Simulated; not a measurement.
Timings for C2H3BK: HF and r²SCAN

C2H3BK has 7 atoms, and is taken here with a charge of +1 and with spin multiplicity 1. A run at the r²SCAN-D4/def2-SVP level (81 basis functions) finished in 4.2 s, on 1 thread of an AMD EPYC (Zen 3).

Neighbour distances include: K–C 2.92 to 3.02 Å, C–C 1.21 Å, B–C 1.51 Å, C–H 1.06 Å. Single points, computed with an electronic-structure code. Hardware for each run: 1 thread of an AMD EPYC (Zen 3).

Method     Basis                    Energy (hartree)  Wall time  Notes
r²SCAN-D4  def2-SVP (81 functions)  −702.27650        4.2 s      no search from other starts
HF         STO-3G (31 functions)    −693.85600        0.47 s

No cost ratio is given, since the runs differ in settings.

The r²SCAN-D4/def2-SVP run was launched with:
    dft run input.yaml --threads 1 --pin off --max-ram 2610MiB --events-out events.jsonl --progress --plain --runs-dir runs

Each time is the wall time of a single run on a shared host, where other jobs can slow it. The times of the program are those of a development build of December 2026. Unless noted, its times include a search for a lower state from other starts. The results hold for the settings shown, and need not be converged.
